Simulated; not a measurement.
# Timings for C3H10SSeSi: HF and r²SCAN

C3H10SSeSi (SMILES CSCC[SiH2][SeH]) has 16 atoms, and is taken here as neutral and with spin multiplicity 1. A run at the r²SCAN-D4/def2-SVP level (160 basis functions) needed 2.7 s, on 4 threads of an Arm Neoverse V1.

Neighbour distances include: Si–Se 2.29 Å, C–S 1.82 to 1.83 Å, Si–C 1.91 Å, C–C 1.52 Å. Single points, computed with an electronic-structure code. Each run used 4 threads of an Arm Neoverse V1.
- r²SCAN-D4 (def2-SVP, 160 functions; no search from other starts): 2.7 s; energy −3208.87277 hartree
- HF (STO-3G, 61 functions): 0.30 s; energy −3170.42844 hartree

No ratio is drawn from the two times, since the runs differ in settings.

The r²SCAN-D4/def2-SVP run was launched with `dft run input.yaml --threads 4 --pin off --max-ram 7830MiB --events-out events.jsonl --progress --plain --runs-dir runs`.

Times are wall-clock times, each measured once on a host shared with other jobs, which makes it rough. The times of the program are those of a development build of December 2026. Unless noted, its times include a search for a lower state from other starts. Results belong to these settings; their convergence is not shown here.
